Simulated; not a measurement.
# How long does CCSD(T) take for CH4NO?

CH4NO has 7 atoms, and is taken here with a charge of +1 and with spin multiplicity 1. A run at the CCSD(T)/def2-TZVPPD level (182 basis functions) finished in 35 s, on 2 threads of an Arm Neoverse V1. Every run below took under a minute.

Neighbour distances: C–N 1.14 Å, O–H 0.97 to 1.16 Å, N–H 1.23 Å, C–H 1.08 Å. Single points, run with an electronic-structure code. Settings: def2-TZVPPD (182 functions). Hardware for each run: 2 threads of an Arm Neoverse V1.
- PBE-D4: 1.4 s; energy −170.06349 hartree
- r²SCAN-D4: 2.8 s; energy −170.16304 hartree
- B3LYP-D4: 2.2 s; energy −170.26551 hartree
- PBE0-D4: 1.9 s; energy −170.06370 hartree, HOMO–LUMO gap 10.80 eV
- ωB97M-V: 6.0 s; energy −170.19447 hartree
- CCSD(T) (3 frozen orbitals): 35 s; energy −169.94734 hartree, correlation energy −0.64532 hartree

On like hardware and at like settings, r²SCAN-D4 took about 1.9 times as long as PBE-D4, ωB97M-V about 4.1 times and CCSD(T) about 24 times.

The CCSD(T) run was launched with `dft run in.yaml --threads 2 --pin off --events-out ev --progress --plain --max-ram 5222MiB`.

Times are wall-clock times, each measured once on a shared host, where other jobs can slow it. The times of the program are those of a development build of December 2026. Unless noted, its times include a search for a lower state from other starts. The results hold for the settings shown, and need not be converged.
